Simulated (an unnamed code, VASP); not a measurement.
# How long does r²SCAN take for TiHgS3?

The system is a crystal of composition TiHgS3. A relaxation of cell and atoms at the r²SCAN+rVV10 level (10 atoms, 6×6×6 k mesh) took 78 s in the unnamed code, on 4 threads of an Arm Neoverse V1.

Starting cell: 10 atoms, space group P6_3/mmc, edges of 6.981, 6.981 and 4.699 Å, angles of 90°, 90° and 120°, 19.83 Å³ per atom. Relaxation of cell and atoms, run with the unnamed code. Further output: fields on a grid. Settings: plane waves to 500 eV with PAW; a 6×6×6 k mesh; no spin polarisation. r²SCAN+rVV10 took 78 s on 4 threads of an Arm Neoverse V1. Result: relaxed volume 20.52 Å³/atom, no gap.

The cell is the same as at the start above. Single point with forces, stress and fields on a grid, run with VASP 6.6.1. Settings: plane waves to 500 eV with PAW (Hg, S, Ti_sv); a 6×6×6 k mesh; no spin polarisation; PBEsol. Result: no gap, pressure 0.8 GPa, largest force 0.046 eV/Å.

The r²SCAN+rVV10 run was launched with `dft run input.yaml --threads 4 --pin off --max-ram 4608MiB --backend cpu --events-out ev --progress --plain --runs-dir out`.

Each time is the wall time of a single run on a host shared with other jobs, which makes it rough. The unnamed code was a development build of December 2026, and later builds may differ in speed. The results hold for the settings shown, and need not be converged.
